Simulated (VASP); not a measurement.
# Timings for CaHg2In: PBE, r²SCAN and more

The system is a periodic cell of composition CaHg2In. A run at the r²SCAN level (4 atoms, 2×2×2 k mesh) finished in 81 s in VASP, with 1 MPI rank on an Intel Xeon Platinum 8488C (Sapphire Rapids). Every run below took under five minutes.

Cell: 4 atoms, edges of 5.163 Å, angles of 60.2°, 24.41 Å³ per atom. Single points with forces and stress, computed with VASP 6.6.1. Settings: no spin polarisation. Each one ran with 1 MPI rank on an Intel Xeon Platinum 8488C (Sapphire Rapids).

| Method | Basis | k mesh | Gap (eV) | Pressure (GPa) | Largest force (eV/Å) | Wall time | Notes |
| --- | --- | --- | --- | --- | --- | --- | --- |
| PBE | PAW (Ca_sv, Hg, In_d), 500 eV | 3×3×3 | none | 3.7 | 0.010 | 15 s |  |
| revPBE | PAW (Ca_sv, Hg, In_d), 500 eV | 3×3×3 | none | 5.4 | 0.010 | 19 s |  |
| r²SCAN | PAW (Ca_sv, Hg, In_d), 550 eV | 2×2×2 | none | 1.9 | 0.002 | 81 s | also fields on a grid |

No ratio to PBE is drawn for r²SCAN, since the runs differ in settings. The time of r²SCAN includes a first step with PBE, which took 19 s. A busy host probably lengthened the run of r²SCAN.

Each step of the r²SCAN run was launched with `mpirun -np 1 vasp_std > vasp.out`.

Each time is the wall time of a single run on a shared host, where other jobs can slow it. The 2×2×2 and 3×3×3 meshes are coarse, and a denser one would cost more. Results belong to these settings; their convergence is not shown here.
